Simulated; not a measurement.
# The cost of calculations on C5H8S2

C5H8S2 (SMILES S=C1CCCC1S) has 15 atoms, and is taken here as neutral and with spin multiplicity 1. A run at the CCSD(T)/def2-SVP level (146 basis functions) finished in 29 s, on 4 threads of an Arm Neoverse V2. Every run below took under a minute.

Neighbour distances: C–S 1.63 to 1.86 Å, C–C 1.52 to 1.54 Å, S–H 1.35 Å, C–H 1.10 Å. Single points, computed with an electronic-structure code. Each one ran with 4 threads of an Arm Neoverse V2.

| Method | Basis | Energy (hartree) | Correlation energy (hartree) | Wall time | Notes |
| --- | --- | --- | --- | --- | --- |
| MP2 | def2-TZVPP (351 functions) | −990.31628 | −1.18438 | 11 s | 15 frozen orbitals |
| CCSD(T) | def2-SVP (146 functions) | −989.70670 | −1.06056 | 29 s | 15 frozen orbitals |

No cost ratio is given, since the runs differ in settings.

Another geometry was used too. Neighbour distances: C–S 1.62 to 1.83 Å, C–C 1.50 to 1.53 Å, S–H 1.33 Å, C–H 1.09 Å. Single point, computed with an electronic-structure code. Settings: def2-SVP (146 functions); no search from other starts. r²SCAN-D4 took 2.0 s on 4 threads of an Arm Neoverse V2. Result: energy −991.15209 hartree.

The CCSD(T)/def2-SVP run was launched with `dft run input.yaml --threads 4 --pin off --max-ram 7830MiB --events-out events.jsonl --progress --plain --runs-dir runs`.

Each time is the wall time of a single run on a shared host, where other jobs can slow it. The program was a development build of December 2026, and later builds may differ in speed. Unless noted, its times include a search for a lower state from other starts. Results belong to these settings; their convergence is not shown here.
